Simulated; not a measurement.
What HF and r²SCAN cost for CH5BCl2Si

CH5BCl2Si has 10 atoms, and is taken here as neutral and with spin multiplicity 1. A run at the r²SCAN-D4/def2-SVP level (107 basis functions) needed 1.1 s, on 2 threads of an Intel Xeon 6975P-C (Granite Rapids). Every run below took under ten seconds.

Neighbour distances include: Si–Cl 2.03 to 2.25 Å, B–Cl 2.04 Å, B–Si 1.94 Å, B–C 1.60 Å. Single points, computed with an electronic-structure code. Hardware for each run: 2 threads of an Intel Xeon 6975P-C (Granite Rapids).

Method     Basis                     Energy (hartree)  HOMO–LUMO gap (eV)  Wall time  Notes
r²SCAN-D4  def2-SVP (107 functions)  −1275.36791       4.96                1.1 s      no search from other starts
HF         STO-3G (42 functions)     −1259.53672       –                   0.14 s

No ratio is drawn from the two times, since the runs differ in settings.

The r²SCAN-D4/def2-SVP run was launched with:
    dft run input.yaml --threads 2 --pin off --max-ram 4350MiB --events-out events.jsonl --progress --plain --runs-dir runs

Times are wall-clock times, each measured once on a shared host, where other jobs can slow it. The program was a development build of December 2026, and later builds may differ in speed. Unless noted, its times include a search for a lower state from other starts. Results belong to these settings; their convergence is not shown here.
